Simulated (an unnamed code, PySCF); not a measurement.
# C2H11GeNSi: results and run times by method

C2H11GeNSi (SMILES CCN[SiH2][GeH3]) has 16 atoms, and is taken here as neutral and with spin multiplicity 1.

Neighbour distances include: Ge–Si 2.33 Å, Si–N 1.72 Å, C–N 1.44 Å, C–C 1.53 Å. Single points, computed with the unnamed code. Hardware for each run: 4 threads of an Arm Neoverse V1.

| Method | Basis | Energy (hartree) | Wall time | Notes |
| --- | --- | --- | --- | --- |
| r²SCAN-D4 | def2-SVP (147 functions) | −2503.51409 | 2.2 s | no search from other starts |
| HF | STO-3G (53 functions) | −2472.36182 | 0.24 s |  |

No cost ratio is given, since the runs differ in settings.

Neighbour distances include: Ge–Si 2.33 Å, Si–N 1.72 Å, C–N 1.44 Å, C–C 1.53 Å. TDDFT calculation with polarisability, computed with PySCF 2.14.0 (with in-house routines). Settings: def2-SVPD (210 functions); density fitting; PBE0 (6 singlets and 2 triplets). Result: lowest singlet excitation 5.48 eV, HOMO–LUMO gap 6.80 eV.

The r²SCAN-D4/def2-SVP run was launched with `dft run input.yaml --threads 4 --pin off --max-ram 7830MiB --events-out events.jsonl --progress --plain --runs-dir runs`.

Each time is the wall time of a single run on a host shared with other jobs, which makes it rough. The times of the unnamed code are those of a development build of December 2026. Unless noted, its times include a search for a lower state from other starts. The results hold for the settings shown, and need not be converged.
